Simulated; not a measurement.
# What PBE and CCSD(T) cost for BH3O2ClF

BH3O2ClF has 8 atoms, and is taken here as neutral and with spin multiplicity 1. A run at the CCSD(T)/def2-TZVPP level (208 basis functions) needed 61 s, on 4 threads of an Arm Neoverse V2.

Neighbour distances: B–F 1.36 Å, B–O 1.35 Å, Cl–H 1.28 Å, O–H 0.96 Å. No bond of normal length joins BH2O2F and HCl, which come within 2.04 Å. The geometry need not be a minimum. Single points, computed with an electronic-structure code. Hardware for each run: 4 threads of an Arm Neoverse V2.

| Method | Basis | Energy (hartree) | Correlation energy (hartree) | HOMO–LUMO gap (eV) | Wall time | Notes |
| --- | --- | --- | --- | --- | --- | --- |
| BLYP-D4 | def2-TZVPP (208 functions) | −737.42761 | – | – | 1.0 s |  |
| PBE-D4 | def2-TZVPP (208 functions) | −736.98314 | – | – | 0.95 s |  |
| B97M-V | def2-TZVPP (208 functions) | −737.27414 | – | – | 4.0 s |  |
| r²SCAN-D4 | def2-TZVPP (208 functions) | −737.30497 | – | – | 2.0 s |  |
| HF | STO-3G (32 functions) | −726.54922 | – | – | 0.10 s |  |
| B3LYP-D4 | def2-TZVPP (208 functions) | −737.49524 | – | – | 1.4 s |  |
| PBE0-D4 | def2-TZVPP (208 functions) | −737.02565 | – | 9.29 | 1.4 s |  |
| ωB97M-V | def2-TZVPP (208 functions) | −737.36350 | – | – | 3.9 s |  |
| B2PLYP | def2-TZVPP (208 functions) | −737.16668 | – | – | 2.3 s | 9 frozen orbitals |
| MP2 | def2-QZVPP (388 functions) | −736.56657 | −1.11655 | – | 9.0 s | 9 frozen orbitals |
| RPA@PBE | def2-TZVPP (208 functions) | −736.95432 | −1.58523 | – | 2.3 s | 9 frozen orbitals |
| CCSD(T) | def2-TZVPP (208 functions) | −736.51246 | −1.08831 | – | 61 s | 9 frozen orbitals |

On like hardware and at like settings, B2PLYP/def2-TZVPP took about 2.3 times as long as BLYP-D4/def2-TZVPP, RPA@PBE/def2-TZVPP about 2.3 times and CCSD(T)/def2-TZVPP about 61 times. No ratio to BLYP-D4/def2-TZVPP is drawn for MP2/def2-QZVPP, since the runs differ in settings.

The CCSD(T)/def2-TZVPP run was launched with `dft run in.yaml --threads 4 --pin off --events-out ev --progress --plain --max-ram 9574MiB`.

Times are wall-clock times, each measured once on a host shared with other jobs, which makes it rough. The program was a development build of December 2026, and later builds may differ in speed. Unless noted, its times include a search for a lower state from other starts. Results belong to these settings; their convergence is not shown here.
